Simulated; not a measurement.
# What PBE and CCSD(T) cost for La2H2O4

La2H2O4 has 8 atoms, and is taken here as neutral and with spin multiplicity 1. A run at the CCSD(T)/def2-SVP level (130 basis functions) took 35 s, on 4 threads of an Arm Neoverse V2, building on an earlier run. Every run below took under a minute.

Neighbour distances include: La–La 3.38 Å, La–O 2.16 to 2.56 Å, O–O 1.45 Å, La–H 2.18 Å. Single points, run with an electronic-structure code. Settings: no search from other starts; core potential; started from an earlier run. Each one ran with 4 threads of an Arm Neoverse V2.

| Method | Basis | Energy (hartree) | Correlation energy (hartree) | HOMO–LUMO gap (eV) | Wall time | Notes |
| --- | --- | --- | --- | --- | --- | --- |
| PBE-D4 | def2-TZVP (216 functions) | −365.29058 | – | 2.86 | 2.7 s |  |
| r²SCAN-D4 | def2-TZVP (216 functions) | −365.43467 | – | 3.51 | 6.5 s |  |
| B3LYP-D4 | def2-TZVP (216 functions) | −365.57556 | – | 4.07 | 3.8 s |  |
| PBE0-D4 | def2-TZVP (216 functions) | −365.21578 | – | 4.51 | 3.7 s |  |
| r²SCANh-D4 | def2-TZVP (216 functions) | −365.38294 | – | 4.09 | 7.0 s |  |
| MP2 | def2-TZVP (216 functions) | −364.57968 | −1.43008 | – | 2.8 s | 4 frozen orbitals |
| RPA@PBE | def2-TZVP (216 functions) | −365.16499 | −2.12043 | – | 7.5 s | 4 frozen orbitals |
| CCSD(T) | def2-SVP (130 functions) | −363.94839 | −1.17311 | – | 35 s | 4 frozen orbitals |

No ratio to PBE-D4/def2-TZVP is drawn for the higher levels, because of different settings or a start from an earlier run.

The CCSD(T)/def2-SVP run was launched with `dft run in.yaml --threads 4 --pin off --events-out ev --progress --plain --max-ram 4787MiB`.

Times are wall-clock times, each measured once on a host shared with other jobs, which makes it rough. The program was a development build of December 2026, and later builds may differ in speed. The results hold for the settings shown, and need not be converged.
